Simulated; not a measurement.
# C2H2F2Te at 2 levels of theory: results, times and hardware

C2H2F2Te (SMILES FC1(F)C[Te]1) has 7 atoms, and is taken here as neutral and with spin multiplicity 3, which need not be its ground state. A run at the PBE0/def2-TZVPD level (231 basis functions) took 1.9 min, on 1 thread of an AMD EPYC (Zen 3). Every run below took under five minutes.

Neighbour distances: C–Te 2.27 Å, C–F 1.35 Å, C–C 1.47 Å, C–H 1.10 Å. Single point, run with an electronic-structure code. Settings: def2-TZVPD (231 functions); unrestricted; core potential. PBE0 took 1.9 min on 1 thread of an AMD EPYC (Zen 3). Result: energy −544.84236 hartree.

Another geometry was used too. Neighbour distances: C–Te 2.17 to 2.18 Å, C–F 1.34 Å, C–C 1.45 Å, C–H 1.08 Å. Single point, computed with an electronic-structure code. Settings: def2-SVP (92 functions); unrestricted; no search from other starts; core potential. r²SCAN-D4 took 18 s on 1 thread of an AMD EPYC (Zen 3). Result: energy −544.73076 hartree.

The PBE0/def2-TZVPD run was launched with `dft run input.yaml --threads 1 --pin off --max-ram 2610MiB --events-out events.jsonl --progress --plain --runs-dir runs`.

Times are wall-clock times, each measured once on a shared host, where other jobs can slow it. The program was a development build of December 2026, and later builds may differ in speed. Unless noted, its times include a search for a lower state from other starts. Results belong to these settings; their convergence is not shown here.
